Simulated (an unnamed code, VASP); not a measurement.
# What PBE and r²SCAN cost for BeGa3

The system is a crystal of composition BeGa3. A run at the r²SCAN level (4 atoms, 6×6×6 k mesh) took 4.1 min in VASP, with 1 MPI rank on an Intel Xeon.

Cell: 4 atoms, space group I4/mmm, edges of 4.767 Å, angles of 129.2°, 129.2° and 74.6°, 15.83 Å³ per atom. Single points with forces and stress, computed with VASP 6.6.1. Settings: no spin polarisation.

| Method | Basis | k mesh | Gap (eV) | Pressure (GPa) | Wall time | Hardware | Notes |
| --- | --- | --- | --- | --- | --- | --- | --- |
| PBE | PAW (Be, Ga_d), 520 eV | 9×9×9 | none | 0.0 | 76 s | 1 MPI rank, Intel Xeon 6975P-C (Granite Rapids) |  |
| r²SCAN | PAW (Be, Ga_d), 660 eV | 6×6×6 | none | −3.3 | 4.1 min | 1 MPI rank, Intel Xeon | also fields on a grid |

No ratio is drawn from the two times, since the runs differ in hardware and settings. The time of r²SCAN includes a first step with PBE, which took 46 s.

The starting cell is the same as above. Relaxation of cell and atoms, run with the unnamed code. Further output: fields on a grid. Settings: plane waves to 500 eV with PAW; a 14×14×14 k mesh; no spin polarisation; r²SCAN. Result: relaxed volume 15.02 Å³/atom, no gap.

Each step of the r²SCAN (VASP) run was launched with `mpirun -np 1 vasp_std > vasp.out`.

Each time is the wall time of a single run on a shared host, where other jobs can slow it. Results belong to these settings; their convergence is not shown here.
